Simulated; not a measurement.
# AlBSi2H8O: results and run times by method

AlBSi2H8O has 13 atoms, and is taken here as neutral and with spin multiplicity 1. A run at the CCSD(T)/def2-TZVPP level (300 basis functions) needed 4.1 min, on 4 threads of an Arm Neoverse V1.

Neighbour distances include: Si–Si 2.34 Å, Al–Si 2.88 Å, Si–O 1.64 Å, B–Si 1.85 Å. Single points, computed with an electronic-structure code. Each one ran with 4 threads of an Arm Neoverse V1.

| Method | Basis | Energy (hartree) | Correlation energy (hartree) | HOMO–LUMO gap (eV) | Dipole (D) | Wall time | Notes |
| --- | --- | --- | --- | --- | --- | --- | --- |
| PBE-D4 | def2-TZVPP (300 functions) | −925.80745 | – | 3.06 | 2.76 | 3.8 s | also forces |
| r²SCAN-D4 | def2-TZVPP (300 functions) | −926.23296 | – | 3.38 | 2.82 | 7.5 s | also forces |
| PBE0-D4 | def2-TZVPP (300 functions) | −925.89556 | – | 4.71 | – | 5.5 s |  |
| ωB97M-V | def2-TZVPP (300 functions) | −926.24726 | – | 8.37 | 3.05 | 18 s | also forces |
| ωB97X-V | def2-TZVPP (300 functions) | −926.20001 | – | 8.73 | – | 13 s |  |
| B2PLYP | def2-TZVPP (300 functions) | −925.92021 | – | – | – | 8.5 s | 17 frozen orbitals |
| MP2 | def2-QZVPP (564 functions) | −924.81563 | −0.74381 | – | – | 36 s | 17 frozen orbitals |
| CCSD(T) | def2-TZVPP (300 functions) | −924.82896 | −0.78711 | – | – | 4.1 min | 17 frozen orbitals |

On like hardware and at like settings, r²SCAN-D4/def2-TZVPP took about 2.0 times as long as PBE-D4/def2-TZVPP, and ωB97M-V/def2-TZVPP about 4.8 times. No ratio to PBE-D4/def2-TZVPP is drawn for the other higher levels, since the runs differ in settings.

The CCSD(T)/def2-TZVPP run was launched with `dft run in.yaml --threads 4 --pin off --events-out ev --progress --plain --max-ram 10444MiB`.

Times are wall-clock times, each measured once on a host shared with other jobs, which makes it rough. The program was a development build of December 2026, and later builds may differ in speed. Unless noted, its times include a search for a lower state from other starts. Results belong to these settings; their convergence is not shown here.
